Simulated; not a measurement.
# How long does PBE0 take for C4H12SW?

C4H12SW has 18 atoms, and is taken here as neutral and with spin multiplicity 3, which need not be its ground state. A run at the PBE0-D4/def2-TZVP level (273 basis functions) needed 23 s, on 4 threads of an Intel Xeon Platinum 8581C (Emerald Rapids).

Neighbour distances: W–S 2.13 Å, W–C 2.14 Å, C–H 1.10 Å. Single points, computed with an electronic-structure code. Settings: def2-TZVP (273 functions); unrestricted; no search from other starts; core potential. Each one ran with 4 threads of an Intel Xeon Platinum 8581C (Emerald Rapids).
- PBE-D4 (started from an earlier run): 5.5 s; energy −624.61288 hartree
- r²SCAN-D4 (started from an earlier run): 22 s; energy −624.87175 hartree
- PBE0-D4: 23 s; energy −624.60598 hartree

No ratio to PBE-D4 is drawn for r²SCAN-D4 or PBE0-D4, because of different settings or a start from an earlier run.

The PBE0-D4 run was launched with `dft run in.yaml --threads 4 --pin off --events-out ev --progress --plain --max-ram 4787MiB`.

Each time is the wall time of a single run on a host shared with other jobs, which makes it rough. The program was a development build of December 2026, and later builds may differ in speed. The results hold for the settings shown, and need not be converged.
